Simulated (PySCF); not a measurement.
Timings for C6H11PS: ωB97X-D and PBE0

C6H11PS (SMILES CSCP=C=C(C)C) has 19 atoms, and is taken here as neutral and with spin multiplicity 1. An NMR calculation at the PBE0/pcSseg-1 level (205 basis functions) needed 61 s in PySCF, on 1 thread of an Arm Neoverse N1. Every run below took under five minutes.

Neighbour distances: C–S 1.80 to 1.81 Å, C–P 1.64 to 1.88 Å, C–C 1.32 to 1.50 Å, C–H 1.10 Å. NMR calculations, computed with PySCF 2.14.0 (with in-house routines). Settings: pcSseg-1 (205 functions); density fitting. Each one ran with 1 thread of an Arm Neoverse N1.

Method   Mean C shielding (ppm)  Mean H shielding (ppm)  HOMO–LUMO gap (eV)  Wall time  Notes
PBE0     101.0                   29.18                   5.09                61 s       continuum solvent, cyclohexane
ωB97X-D  101.3                   29.41                   8.57                83 s

No ratio is drawn from the two times, since the runs differ in settings.

Each time is the wall time of a single run on a shared host, where other jobs can slow it. Results belong to these settings; their convergence is not shown here.
